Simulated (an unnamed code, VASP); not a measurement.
# Timings for Al3Sb3: HSE06

The system is an interface cell of composition Al3Sb3. A run at the HSE06+SOC level (6 atoms, 4×4×2 k mesh) finished in 59 s in the unnamed code, on one NVIDIA H100 GPU and 2 threads of an AMD EPYC 7R13 (Zen 3).

Cell: 6 atoms, edges of 4.304, 4.304 and 10.727 Å, angles of 90°, 90° and 120°. Single point with forces, populations and analysis of states, run with the unnamed code. Settings: plane waves to 420 eV with fully relativistic PAW; a 4×4×2 k mesh; noncollinear spin. HSE06+SOC took 59 s on one NVIDIA H100 GPU and 2 threads of an AMD EPYC 7R13 (Zen 3). Result: gap 1.46 eV, largest force 0.009 eV/Å.

The cell is the same as above. Single point with forces and stress, run with VASP 6.6.1. Settings: plane waves to 400 eV with PAW (Al, Sb); a 6×6×3 k mesh; no spin polarisation; PBEsol. Result: gap 1.03 eV.

The HSE06+SOC run was launched with `dft run in.yaml --threads 2 --pin off --max-ram 30400MiB --runs-dir r --events-out ev --progress --plain --backend cuda --devices 0, --max-vram 18GiB`.

Each time is the wall time of a single run on a shared host, where other jobs can slow it. Other jobs may have used the GPU too. The times of the unnamed code are those of a development build of December 2026. With spin, its times can include a search for a lower state. Gaps lie between the cell's highest filled and lowest empty level on the k mesh. Results belong to these settings; their convergence is not shown here.
